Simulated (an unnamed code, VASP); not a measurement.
# Timings for FeSi64: PBE and more

The system is a supercell of composition FeSi64.

Cell: 65 atoms, edges of 10.866 Å, angles of 90°, 19.74 Å³ per atom. Single points with forces and populations, computed with the unnamed code. Settings: spin-polarised. Each run used one NVIDIA H100 GPU and 2 threads of an AMD EPYC 7R13 (Zen 3).
- PBE (plane waves to 420 eV with PAW; 1×1×1 shifted mesh; symmetry off; also analysis of states): 6.6 s; gap 0.74 eV, largest force 0.095 eV/Å, net moment 2.00 μB
- PBEsol (plane waves to 420 eV with PAW; 3×3×3 mesh; also stress): 18 s; gap 0.25 eV, largest force 0.227 eV/Å, net moment 2.00 μB
- r²SCAN (plane waves to 500 eV with PAW; 1×1×1 shifted mesh; symmetry off; also fields on a grid and analysis of states): 23 s; gap 0.87 eV, largest force 0.146 eV/Å, net moment 2.00 μB

No ratio to PBE is drawn for r²SCAN, since the runs differ in settings.

Another structure of this composition: 65 atoms, edges of 10.939 Å, angles of 90°, 20.14 Å³ per atom. Single point with forces, stress and populations, run with VASP 6.6.1. Settings: plane waves to 520 eV with PAW (Fe, Si); a 1×1×1 k mesh; spin-polarised; total moment held; PBE0 (PRECFOCK = Fast). Result: pressure −1.5 GPa, largest force 0.228 eV/Å, net moment 2.00 μB.

Each step of the PBE0 run was launched with `mpirun -np 1 vasp_gam > vasp.out`.

Each time is the wall time of a single run on a host shared with other jobs, which makes it rough. Other jobs may have used the GPU too. The times of the unnamed code are those of a development build of December 2026. With spin, its times can include a search for a lower state. Gaps lie between the cell's highest filled and lowest empty level on the k mesh. The results hold for the settings shown, and need not be converged.
